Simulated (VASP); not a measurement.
# Cu9 at 2 levels of theory: results, times and hardware

The system is a slab of composition Cu9. A run at the r²SCAN level (9 atoms, 15×15×1 k mesh) needed 39 min in VASP, with 1 MPI rank on an AMD EPYC (Zen 5).

Cell: 9 atoms, edges of 2.520, 2.520 and 31.471 Å, angles of 90°, 90° and 120°. Single points with forces and stress, computed with VASP 6.6.1. Settings: a 15×15×1 k mesh; no spin polarisation.

| Method | Basis | Gap (eV) | Largest force (eV/Å) | Wall time | Hardware | Notes |
| --- | --- | --- | --- | --- | --- | --- |
| PBEsol | PAW (Cu), 520 eV | none | 0.120 | 9.5 min | 1 MPI rank, Intel Xeon |  |
| r²SCAN | PAW (Cu), 580 eV | none | 0.134 | 39 min | 1 MPI rank, AMD EPYC (Zen 5) | also fields on a grid |

No ratio is drawn from the two times, since the runs differ in hardware and settings. The time of r²SCAN includes a first step with PBE, which took 6.2 min.

Another structure of this composition, at the start: 9 atoms, edges of 2.529, 2.529 and 29.308 Å, angles of 90°. Relaxation of the atoms, run with VASP 6.6.1. Settings: plane waves to 520 eV with PAW (Cu); an 18×18×1 k mesh; no spin polarisation. r²SCAN took 36 min with 8 MPI ranks on an AMD EPYC 9R45 (Zen 5). Result: no gap.

Each step of the r²SCAN (single point) run was launched with `mpirun -np 1 vasp_std > vasp.out`.

Each time is the wall time of a single run on a shared host, where other jobs can slow it. The results hold for the settings shown, and need not be converged.
